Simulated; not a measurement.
# How long does CCSD(T) take for Ca2Te3?

Ca2Te3 has 5 atoms, and is taken here as neutral and with spin multiplicity 3, which need not be its ground state. A run at the CCSD(T)/def2-SVP level (126 basis functions) took 1.8 min, on 4 threads of an AMD EPYC 7B13 (Zen 3), building on an earlier run. Every run below took under five minutes.

Neighbour distances: Ca–Te 2.96 to 3.01 Å, Ca–Ca 3.52 Å. Single points, run with an electronic-structure code. Settings: unrestricted; no search from other starts. Each run used 4 threads of an AMD EPYC 7B13 (Zen 3).

| Method | Basis | Energy (hartree) | Correlation energy (hartree) | Wall time | Notes |
| --- | --- | --- | --- | --- | --- |
| PBE-D4 | def2-TZVP (222 functions) | −2159.03397 | – | 6.5 s | core potential; started from an earlier run |
| r²SCAN-D4 | def2-TZVP (222 functions) | −2159.73836 | – | 13 s | core potential; started from an earlier run |
| HF | STO-3G (107 functions) | −20981.56694 | – | 7.0 s |  |
| B3LYP-D4 | def2-TZVP (222 functions) | −2159.79515 | – | 11 s | core potential; started from an earlier run |
| BHLYP-D4 | def2-TZVP (222 functions) | −2159.34690 | – | 13 s | core potential; started from an earlier run |
| PBE0-D4 | def2-TZVP (222 functions) | −2159.17546 | – | 12 s | core potential; started from an earlier run |
| MP2 | def2-TZVP (222 functions) | −2156.53132 | −1.76354 | 15 s | 22 frozen orbitals; core potential; started from an earlier run |
| CCSD(T) | def2-SVP (126 functions) | −2155.20804 | −0.63482 | 1.8 min | 22 frozen orbitals; core potential; started from an earlier run |

No ratio to PBE-D4/def2-TZVP is drawn for the higher levels, because of different settings or a start from an earlier run.

The CCSD(T)/def2-SVP run was launched with `dft run in.yaml --threads 4 --pin off --events-out ev --progress --plain --max-ram 4787MiB`.

Times are wall-clock times, each measured once on a host shared with other jobs, which makes it rough. The times of the program are those of a development build of December 2026. The results hold for the settings shown, and need not be converged.
